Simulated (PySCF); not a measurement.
# C5H10S2: results and run times by method

C5H10S2 (SMILES CC1CCCSS1) has 17 atoms, and is taken here as neutral and with spin multiplicity 1. A TDDFT calculation at the PBE0/def2-SVPD level (234 basis functions) finished in 20 s in PySCF, on 1 thread of an AMD EPYC 9R45 (Zen 5). Every run below took under a minute.

Neighbour distances: S–S 2.03 Å, C–S 1.83 to 1.84 Å, C–C 1.52 to 1.53 Å, C–H 1.09 Å. TDDFT calculations with polarisability, run with PySCF 2.14.0 (with in-house routines). Settings: density fitting. Each one ran with 1 thread of an AMD EPYC 9R45 (Zen 5).

| Method | Basis | Lowest singlet excitation (eV) | HOMO–LUMO gap (eV) | Wall time | Notes |
| --- | --- | --- | --- | --- | --- |
| KT3 | aug-cc-pVDZ (259 functions) | 4.07 | 3.86 | 19 s | 6 singlets and 5 triplets; continuum solvent, chloroform |
| PBE0 | def2-SVPD (234 functions) | 4.32 | 5.84 | 20 s | 6 singlets and 2 triplets |

No ratio is drawn from the two times, since the runs differ in settings.

Each time is the wall time of a single run on a host shared with other jobs, which makes it rough. Results belong to these settings; their convergence is not shown here.
